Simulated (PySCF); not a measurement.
# How long does PBE0 take for C3H10NPSi?

C3H10NPSi has 16 atoms, and is taken here as neutral and with spin multiplicity 1. An NMR calculation at the PBE0/pcSseg-1 level (166 basis functions) needed 33 s in PySCF, on 1 thread of an Arm Neoverse V1. Every run below took under a minute.

Neighbour distances include: C–P 1.75 Å, Si–C 1.87 Å, C–N 1.40 to 1.48 Å, P–H 1.46 Å. No bond of normal length joins C3H9NPSi and H, which come within 1.39 Å. TDDFT calculation with polarisability and fields on a grid, run with PySCF 2.14.0 (with in-house routines). Settings: def2-SVPD (208 functions); density fitting. ωB97X-D (5 singlets and 2 triplets) took 45 s on 1 thread of an Arm Neoverse V1. Result: lowest singlet excitation 4.01 eV, HOMO–LUMO gap 7.77 eV.

The geometry is the same as above. NMR calculation with field gradients, a triplet excitation and fields on a grid, run with PySCF 2.14.0 (with in-house routines). Settings: pcSseg-1 (166 functions); density fitting. PBE0 took 33 s on 1 thread of an Arm Neoverse V1. Result: mean C shielding 64.6 ppm, mean H shielding 25.98 ppm, HOMO–LUMO gap 4.41 eV.

Times are wall-clock times, each measured once on a shared host, where other jobs can slow it. The results hold for the settings shown, and need not be converged.
